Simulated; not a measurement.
# Si2H7O3F3 at 12 levels of theory: results, times and hardware

Si2H7O3F3 has 15 atoms, and is taken here as neutral and with spin multiplicity 1. A run at the CCSD(T)/def2-TZVPP level (368 basis functions) needed 29 s, on one NVIDIA H100 GPU and 5 threads of an AMD EPYC 7R13 (Zen 3).

Neighbour distances: Si–F 1.59 to 1.88 Å, Si–O 1.63 to 1.71 Å, Si–H 1.48 to 1.49 Å, O–H 0.96 to 1.10 Å. No bond of normal length joins Si2H4O2F3 and H3O, which come within 1.27 Å. The geometry comes from a search for a transition state. Single points, run with an electronic-structure code.

| Method | Basis | Energy (hartree) | Correlation energy (hartree) | HOMO–LUMO gap (eV) | Wall time | Hardware | Notes |
| --- | --- | --- | --- | --- | --- | --- | --- |
| BLYP-D4 | def2-TZVPP (368 functions) | −1108.90590 | – | – | 16 s | 1 × NVIDIA H100 + 5 threads, AMD EPYC 7R13 (Zen 3) |  |
| PBE-D4 | def2-TZVPP (368 functions) | −1108.13460 | – | – | 15 s | 1 × NVIDIA H100 + 5 threads, AMD EPYC 7R13 (Zen 3) |  |
| B97M-V | def2-TZVPP (368 functions) | −1108.62694 | – | – | 19 s | 1 × NVIDIA H100 + 5 threads, AMD EPYC 7R13 (Zen 3) |  |
| r²SCAN-D4 | def2-TZVPP (368 functions) | −1108.68432 | – | – | 13 s | 1 × NVIDIA H100 + 5 threads, AMD EPYC 7R13 (Zen 3) |  |
| HF | STO-3G (55 functions) | −1090.98419 | – | – | 0.35 s | 5 threads, AMD EPYC 7R13 (Zen 3) |  |
| B3LYP-D4 | def2-TZVPP (368 functions) | −1109.02157 | – | – | 10 s | 1 × NVIDIA H100 + 5 threads, AMD EPYC 7R13 (Zen 3) |  |
| PBE0-D4 | def2-TZVPP (368 functions) | −1108.19186 | – | 8.94 | 10 s | 1 × NVIDIA H100 + 5 threads, AMD EPYC 7R13 (Zen 3) |  |
| ωB97M-V | def2-TZVPP (368 functions) | −1108.77646 | – | – | 11 s | 1 × NVIDIA H100 + 5 threads, AMD EPYC 7R13 (Zen 3) |  |
| PBE-QIDH | def2-TZVPP (368 functions) | −1107.96364 | – | – | 11 s | 1 × NVIDIA H100 + 5 threads, AMD EPYC 7R13 (Zen 3) | 16 frozen orbitals |
| MP2 | def2-QZVPP (692 functions) | −1107.36555 | −1.92479 | – | 17 s | 1 × NVIDIA H100 + 5 threads, AMD EPYC 7R13 (Zen 3) | 16 frozen orbitals |
| RPA@PBE | def2-TZVPP (368 functions) | −1108.00403 | −2.72134 | – | 11 s | 1 × NVIDIA H100 + 5 threads, AMD EPYC 7R13 (Zen 3) | 16 frozen orbitals |
| CCSD(T) | def2-TZVPP (368 functions) | −1107.25029 | −1.85377 | – | 29 s | 1 × NVIDIA H100 + 5 threads, AMD EPYC 7R13 (Zen 3) | 16 frozen orbitals |

No ratio to PBE-D4/def2-TZVPP is drawn for the higher levels, because of different settings or a GPU on a shared host.

The CCSD(T)/def2-TZVPP run was launched with `dft run in.yaml --threads 5 --pin off --events-out ev --progress --plain --max-ram 66560MiB --backend cuda --devices 0, --max-vram 37GiB`.

Times are wall-clock times, each measured once on a host shared with other jobs, which makes it rough. Other jobs may have used the GPU too. The program was a development build of December 2026, and later builds may differ in speed. Unless noted, its times include a search for a lower state from other starts. Results belong to these settings; their convergence is not shown here.
